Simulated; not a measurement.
# Timings for C9H5ClO3W: PBE, RPA@PBE and more

C9H5ClO3W has 19 atoms, and is taken here as neutral and with spin multiplicity 3, which need not be its ground state. A run at the RPA@PBE/def2-TZVP level (479 basis functions) finished in 27 s, on one NVIDIA H100 GPU and 2 threads of an AMD EPYC 7R13 (Zen 3), building on an earlier run. Every run below took under a minute.

Neighbour distances include: W–C 1.99 to 2.80 Å, C–Cl 1.73 Å, C–O 1.15 to 1.16 Å, C–C 1.41 to 1.45 Å. Single points, computed with an electronic-structure code. Settings: def2-TZVP (479 functions); unrestricted; no search from other starts; core potential; started from an earlier run. Hardware for each run: one NVIDIA H100 GPU and 2 threads of an AMD EPYC 7R13 (Zen 3).

| Method | Energy (hartree) | Correlation energy (hartree) | Wall time | Notes |
| --- | --- | --- | --- | --- |
| PBE-D4 | −1098.44034 | – | 8.5 s | density fitting |
| revPBE-D4 | −1099.12278 | – | 13 s | density fitting |
| r²SCAN-D4 | −1098.92759 | – | 13 s | density fitting |
| PBE0-D4 | −1098.41329 | – | 14 s | density fitting |
| ωB97X-V | −1098.90755 | – | 24 s | density fitting |
| PBE-QIDH | −1098.09038 | – | 18 s | 17 frozen orbitals; density fitting |
| MP2 | −1097.12614 | −2.70286 | 22 s | 17 frozen orbitals |
| RPA@PBE | −1098.27753 | −4.03577 | 27 s | 17 frozen orbitals |

No ratio to PBE-D4 is drawn for the higher levels, because of different settings or a start from an earlier run.

The RPA@PBE run was launched with `dft run in.yaml --threads 2 --pin off --events-out ev --progress --plain --max-ram 32768MiB --backend cuda --devices 0, --max-vram 18GiB`.

Times are wall-clock times, each measured once on a shared host, where other jobs can slow it. Other jobs may have used the GPU too. The program was a development build of December 2026, and later builds may differ in speed. Results belong to these settings; their convergence is not shown here.
